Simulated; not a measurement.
# What ωB97X-V and B2PLYP cost for CH4Cl2GeO

CH4Cl2GeO has 9 atoms, and is taken here with a charge of +1 and with spin multiplicity 2. A run at the B2PLYP/cc-pVDZ level (111 basis functions) needed 28 s, on 4 threads of an Arm Neoverse V1.

Neighbour distances include: Ge–Cl 2.12 to 2.14 Å, Ge–O 1.75 Å, C–O 1.42 Å, Ge–H 1.53 Å. Single points with forces, run with an electronic-structure code. Settings: unrestricted. Hardware for each run: 4 threads of an Arm Neoverse V1.
- ωB97X-V (def2-mTZVPP, 153 functions): 30 s; energy −3112.53515 hartree
- B2PLYP (cc-pVDZ, 111 functions; 21 frozen orbitals; scalar-relativistic): 28 s; energy −3131.66254 hartree

No ratio is drawn from the two times, since the runs differ in settings.

The B2PLYP/cc-pVDZ run was launched with `dft run in.yaml --threads 4 --pin off --events-out ev --progress --plain --max-ram 10444MiB`.

Times are wall-clock times, each measured once on a shared host, where other jobs can slow it. The program was a development build of December 2026, and later builds may differ in speed. Unless noted, its times include a search for a lower state from other starts. The results hold for the settings shown, and need not be converged.
